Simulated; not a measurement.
# SeCl4 at 10 levels of theory: results, times and hardware

SeCl4 has 5 atoms, and is taken here as neutral and with spin multiplicity 1. A run at the CCSD(T)/def2-TZVP level (196 basis functions) finished in 1.8 min, on 4 threads of an Arm Neoverse V1, building on an earlier run. Every run below took under five minutes.

Neighbour distances: Se–Cl 2.20 to 2.36 Å. Single points, computed with an electronic-structure code. Settings: no search from other starts. Each run used 4 threads of an Arm Neoverse V1.

| Method | Basis | Energy (hartree) | Correlation energy (hartree) | HOMO–LUMO gap (eV) | Wall time | Notes |
| --- | --- | --- | --- | --- | --- | --- |
| BLYP-D4 | def2-TZVP (196 functions) | −4242.47036 | – | 2.35 | 2.1 s | started from an earlier run |
| PBE-D4 | def2-TZVP (196 functions) | −4241.32658 | – | 2.39 | 2.1 s | started from an earlier run |
| r²SCAN-D4 | def2-TZVP (196 functions) | −4242.27945 | – | 2.65 | 6.0 s | started from an earlier run |
| HF | STO-3G (54 functions) | −4191.75986 | – | 8.87 | 0.25 s |  |
| BHLYP-D4 | def2-TZVP (196 functions) | −4242.37551 | – | 6.00 | 4.7 s | started from an earlier run |
| HSE06-D4 | def2-TZVP (196 functions) | −4241.49398 | – | 3.44 | 4.4 s | started from an earlier run |
| r²SCANh-D4 | def2-TZVP (196 functions) | −4242.26261 | – | 3.32 | 7.5 s | started from an earlier run |
| B2PLYP | def2-TZVP (196 functions) | −4241.49437 | – | – | 6.0 s | 29 frozen orbitals; started from an earlier run |
| RPA@PBE | def2-TZVP (196 functions) | −4239.41362 | −1.67715 | – | 4.4 s | 29 frozen orbitals; started from an earlier run |
| CCSD(T) | def2-TZVP (196 functions) | −4238.98535 | −1.15887 | – | 1.8 min | 29 frozen orbitals; started from an earlier run |

No ratio to PBE-D4/def2-TZVP is drawn for the higher levels, because of a start from an earlier run.

The CCSD(T)/def2-TZVP run was launched with `dft run in.yaml --threads 4 --pin off --events-out ev --progress --plain --max-ram 3916MiB`.

Each time is the wall time of a single run on a host shared with other jobs, which makes it rough. The program was a development build of December 2026, and later builds may differ in speed. The results hold for the settings shown, and need not be converged.
